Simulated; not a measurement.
# C8H18O at 2 levels of theory: results, times and hardware

C8H18O (SMILES CC(C)(C)OC(C)(C)C) has 27 atoms, and is taken here as neutral and with spin multiplicity 3, which need not be its ground state. A run at the B3LYP-D4/def2-TZVP level (387 basis functions) needed 2.5 min, on 4 threads of an Arm Neoverse V2. Every run below took under five minutes.

Neighbour distances: C–O 1.43 Å, C–C 1.52 to 1.53 Å, C–H 1.09 Å. Single point with forces, computed with an electronic-structure code. Settings: pcseg-2 (522 functions); unrestricted. r²SCAN took 68 s on one NVIDIA H100 GPU and 5 threads of an AMD EPYC 7R13 (Zen 3). Result: energy −390.57996 hartree, dipole 0.36 D.

Another geometry was used too. Neighbour distances: C–O 1.44 Å, C–C 1.53 Å, C–H 1.09 Å. Single point with forces, computed with an electronic-structure code. Settings: def2-TZVP (387 functions); unrestricted. B3LYP-D4 took 2.5 min on 4 threads of an Arm Neoverse V2. Result: energy −390.85463 hartree, dipole 0.32 D.

The B3LYP-D4/def2-TZVP run was launched with `dft run input.yaml --threads 4 --pin off --max-ram 11264MiB --backend cpu --events-out ev --progress --plain --runs-dir out`.

Each time is the wall time of a single run on a host shared with other jobs, which makes it rough. Other jobs may have used the GPU too. The times of the program are those of a development build of December 2026. Unless noted, its times include a search for a lower state from other starts. The results hold for the settings shown, and need not be converged.
